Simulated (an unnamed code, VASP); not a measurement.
# How long does r²SCAN take for ScTl3?

The system is a crystal of composition ScTl3. A relaxation of cell and atoms at the r²SCAN level (4 atoms, 10×10×10 k mesh) finished in 76 s in the unnamed code, on 1 thread of an Arm Neoverse V1.

Starting cell: 4 atoms, space group Pm-3m, edges of 4.641 Å, angles of 90°, 24.99 Å³ per atom. Relaxation of cell and atoms, computed with the unnamed code. Settings: plane waves to 500 eV with PAW; a 10×10×10 k mesh; no spin polarisation. r²SCAN took 76 s on 1 thread of an Arm Neoverse V1. Result: relaxed volume 24.85 Å³/atom, no gap.

Another cell: 4 atoms, space group Pm-3m, edges of 4.438 Å, angles of 90°, 21.85 Å³ per atom. Single point, run with VASP 6.6.1. Settings: plane waves to 500 eV with PAW (Sc_sv, Tl_d); a 4×4×4 k mesh; no spin polarisation; PBEsol with 1 MPI rank on an AMD EPYC 7R13 (Zen 3). Result: no gap, pressure 7.3 GPa.

The r²SCAN run was launched with `dft run input.yaml --threads 1 --pin off --max-ram 2560MiB --backend cpu --events-out ev --progress --plain --runs-dir out`.

Times are wall-clock times, each measured once on a shared host, where other jobs can slow it. The times of the unnamed code are those of a development build of December 2026. Results belong to these settings; their convergence is not shown here.
